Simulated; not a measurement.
CH3Al2F: results and run times by method

CH3Al2F (SMILES [F][AlH][C][AlH2]) has 7 atoms, and is taken here as neutral and with spin multiplicity 3, which need not be its ground state. A run at the r²SCAN-D4/def2-SVP level (79 basis functions) took 4.8 s, on 1 thread of an Arm Neoverse V1.

Neighbour distances: Al–F 1.65 Å, Al–C 1.96 Å, Al–H 1.52 to 1.55 Å. Single points, run with an electronic-structure code. Settings: unrestricted. Each run used 1 thread of an Arm Neoverse V1.

Method     Basis                    Energy (hartree)  Wall time  Notes
r²SCAN-D4  def2-SVP (79 functions)  −624.17098        4.8 s      no search from other starts
HF         STO-3G (31 functions)    −615.16687        0.23 s

No ratio is drawn from the two times, since the runs differ in settings.

The r²SCAN-D4/def2-SVP run was launched with:
    dft run input.yaml --threads 1 --pin off --max-ram 2610MiB --events-out events.jsonl --progress --plain --runs-dir runs

Times are wall-clock times, each measured once on a shared host, where other jobs can slow it. The times of the program are those of a development build of December 2026. Unless noted, its times include a search for a lower state from other starts. The results hold for the settings shown, and need not be converged.
